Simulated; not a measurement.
# C5H9NSSi: results and run times by method

C5H9NSSi (SMILES Cc1csc(N[SiH3])c1) has 17 atoms, and is taken here as neutral and with spin multiplicity 1. A run at the CCSD(T)/def2-SVP level (165 basis functions) took 62 s, on 4 threads of an Arm Neoverse V1. Every run below took under five minutes.

Neighbour distances include: C–S 1.74 to 1.75 Å, Si–N 1.75 Å, C–N 1.39 Å, C–C 1.37 to 1.50 Å. Single points, run with an electronic-structure code. Each run used 4 threads of an Arm Neoverse V1.

| Method | Basis | Energy (hartree) | Correlation energy (hartree) | Wall time | Notes |
| --- | --- | --- | --- | --- | --- |
| MP2 | def2-TZVPP (396 functions) | −936.92858 | −1.31860 | 18 s | 16 frozen orbitals |
| CCSD(T) | def2-SVP (165 functions) | −936.27063 | −1.18045 | 62 s | 16 frozen orbitals |

No ratio is drawn from the two times, since the runs differ in settings.

Another geometry was used too. Neighbour distances include: C–S 1.73 Å, Si–N 1.73 Å, C–N 1.37 Å, C–C 1.36 to 1.49 Å. Single point, computed with an electronic-structure code. Settings: def2-SVP (165 functions); no search from other starts. r²SCAN-D4 took 2.6 s on 4 threads of an Arm Neoverse V1. Result: energy −937.79213 hartree.

The CCSD(T)/def2-SVP run was launched with `dft run input.yaml --threads 4 --pin off --max-ram 7830MiB --events-out events.jsonl --progress --plain --runs-dir runs`.

Times are wall-clock times, each measured once on a host shared with other jobs, which makes it rough. The program was a development build of December 2026, and later builds may differ in speed. Unless noted, its times include a search for a lower state from other starts. The results hold for the settings shown, and need not be converged.
